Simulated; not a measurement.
Timings for C6H2N2S: r²SCAN, CCSD(T) and more

C6H2N2S (SMILES C#Cc1nc(C#N)cs1) has 11 atoms, and is taken here as neutral and with spin multiplicity 1. A run at the CCSD(T)/def2-SVP level (140 basis functions) took 62 s, on 2 threads of an Arm Neoverse V2.

Neighbour distances: C–S 1.71 to 1.78 Å, C–N 1.17 to 1.37 Å, C–C 1.23 to 1.43 Å, C–H 1.08 to 1.10 Å. Single points, run with an electronic-structure code. Each one ran with 2 threads of an Arm Neoverse V2.

Method   Basis                       Energy (hartree)  Correlation energy (hartree)  HOMO–LUMO gap (eV)  Dipole (D)  Wall time  Notes
PBE0     def2-SVPD (203 functions)   −736.54053        –                             5.08                5.39        11 s       also forces
MP2      def2-TZVPP (318 functions)  −736.30034        −1.47219                      –                   –           20 s       13 frozen orbitals
CCSD(T)  def2-SVP (140 functions)    −735.59739        −1.29236                      –                   –           62 s       13 frozen orbitals

No ratio to PBE0/def2-SVPD is drawn for MP2/def2-TZVPP or CCSD(T)/def2-SVP, since the runs differ in settings.

Another geometry was used too. Neighbour distances: C–S 1.71 to 1.78 Å, C–N 1.15 to 1.35 Å, C–C 1.20 to 1.41 Å, C–H 1.05 to 1.07 Å. Single point, run with an electronic-structure code. Settings: def2-SVP (140 functions); no search from other starts. r²SCAN-D4 took 3.6 s on 2 threads of an Arm Neoverse V2. Result: energy −736.83940 hartree, HOMO–LUMO gap 3.77 eV.

The CCSD(T)/def2-SVP run was launched with:
    dft run input.yaml --threads 2 --pin off --max-ram 5220MiB --events-out events.jsonl --progress --plain --runs-dir runs

Each time is the wall time of a single run on a shared host, where other jobs can slow it. The program was a development build of December 2026, and later builds may differ in speed. Unless noted, its times include a search for a lower state from other starts. Results belong to these settings; their convergence is not shown here.
